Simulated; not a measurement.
# C5H8F3InN2 at 3 levels of theory: results, times and hardware

C5H8F3InN2 has 19 atoms, and is taken here with a charge of −1 and with spin multiplicity 2. A run at the B2PLYP/def2-TZVP level (408 basis functions) needed 74 s, on 4 threads of an Arm Neoverse V2, building on an earlier run.

Neighbour distances include: In–F 1.99 to 2.01 Å, In–C 2.24 Å, C–N 1.36 to 1.46 Å, C–C 1.38 Å. Single points, computed with an electronic-structure code. Settings: def2-TZVP (408 functions); unrestricted; no search from other starts; core potential. Each run used 4 threads of an Arm Neoverse V2.

| Method | Energy (hartree) | Wall time | Notes |
| --- | --- | --- | --- |
| PBE-D4 | −794.22352 | 21 s | started from an earlier run |
| PBE0-D4 | −794.22881 | 64 s |  |
| B2PLYP | −794.21931 | 74 s | 14 frozen orbitals; started from an earlier run |

No ratio to PBE-D4 is drawn for PBE0-D4 or B2PLYP, because of different settings or a start from an earlier run. The highest filled level lies above zero in at least one run, where the extra charge is then held only by the finite basis.

The B2PLYP run was launched with `dft run in.yaml --threads 4 --pin off --events-out ev --progress --plain --max-ram 6963MiB`.

Times are wall-clock times, each measured once on a host shared with other jobs, which makes it rough. The program was a development build of December 2026, and later builds may differ in speed. Results belong to these settings; their convergence is not shown here.
